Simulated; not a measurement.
# The cost of calculations on GeSi3O8

The system is a crystal of composition GeSi3O8. A run at the HSE06 level (12 atoms, 4×4×4 k mesh) needed 1.7 min, on 4 threads of an Arm Neoverse V1. Every run below took under five minutes.

Starting cell: 12 atoms, space group C2/m, edges of 4.214, 5.030 and 5.030 Å, angles of 113.8°, 90° and 90°, 8.13 Å³ per atom. Relaxations of cell and atoms, run with an electronic-structure code. Settings: a 6×4×4 k mesh; no spin polarisation. Each one ran with 4 threads of an Intel Xeon at 2.7 GHz.

| Method | Basis | Relaxed volume (Å³/atom) | Gap (eV) | Wall time |
| --- | --- | --- | --- | --- |
| PBE | PAW, 420 eV | 8.45 | 3.57 | 31 s |
| PBEsol | PAW, 420 eV | 8.22 | 3.86 | 15 s |
| r²SCAN | PAW, 500 eV | 8.15 | 4.89 | 34 s |

No ratio to PBE is drawn for r²SCAN, since the runs differ in settings.

Another cell: 12 atoms, space group C2/m, edges of 4.256, 5.048 and 5.048 Å, angles of 114.5°, 90.4° and 89.6°, 8.23 Å³ per atom. Single points with forces, stress and bands on a path, run with an electronic-structure code. Settings: plane waves to 420 eV with PAW; no spin polarisation.

| Method | k mesh | Gap (eV) | Pressure (GPa) | Largest force (eV/Å) | Wall time | Hardware | Notes |
| --- | --- | --- | --- | --- | --- | --- | --- |
| PBEsol | 6×6×6 | 3.86 | 0.0 | 0.000 | 10 s | 4 threads, Intel Xeon at 2.7 GHz | also fields on a grid |
| HSE06 | 4×4×4 | 5.97 | −4.6 | 0.169 | 1.7 min | 4 threads, Arm Neoverse V1 |  |

No cost ratio is given, since the runs differ in hardware and settings.

The HSE06 run was launched with `dft run input.yaml --threads 4 --pin off --max-ram 10240MiB --backend cpu --events-out ev --progress --plain --runs-dir out`.

Times are wall-clock times, each measured once on a host shared with other jobs, which makes it rough. The times of the program are those of a development build of December 2026. Gaps are read on the k mesh, which can miss the band edges. Results belong to these settings; their convergence is not shown here.
